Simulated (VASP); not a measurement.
# The cost of calculations on Mg3La

The system is a crystal of composition Mg3La. A run at the r²SCAN level (4 atoms, 12×12×12 k mesh) took 21 min in VASP, with 1 MPI rank on an AMD EPYC (Zen 5).

Cell: 4 atoms, space group P4/mmm, edges of 4.753, 4.753 and 4.967 Å, angles of 90°, 28.05 Å³ per atom. Single points with forces and stress, run with VASP 6.6.1. Settings: no spin polarisation.

| Method | Basis | k mesh | Gap (eV) | Pressure (GPa) | Wall time | Hardware |
| --- | --- | --- | --- | --- | --- | --- |
| PBE | PAW (La, Mg), 520 eV | 6×6×6 | none | 0.0 | 2.5 min | 1 MPI rank, Intel Xeon Platinum 8259CL (Cascade Lake) |
| r²SCAN | PAW (La, Mg), 660 eV | 12×12×12 | none | 0.1 | 21 min | 1 MPI rank, AMD EPYC (Zen 5) |

No cost ratio is given, since the runs differ in hardware and settings. The time of r²SCAN includes a first step with PBE, which took 4.1 min.

The starting cell is the same as above. Relaxation of cell and atoms, computed with VASP 6.6.1. Settings: plane waves to 660 eV with PAW (La, Mg); a 9×9×9 k mesh; no spin polarisation. r²SCAN took 66 min with 1 MPI rank on an AMD EPYC (Zen 5). Result: relaxed volume 28.05 Å³/atom, no gap.

The time of r²SCAN includes a first relaxation with PBE, which took 6.9 min.

Each step of the r²SCAN (single point) run was launched with `mpirun -np 1 vasp_std > vasp.out`.

Times are wall-clock times, each measured once on a shared host, where other jobs can slow it. Results belong to these settings; their convergence is not shown here.
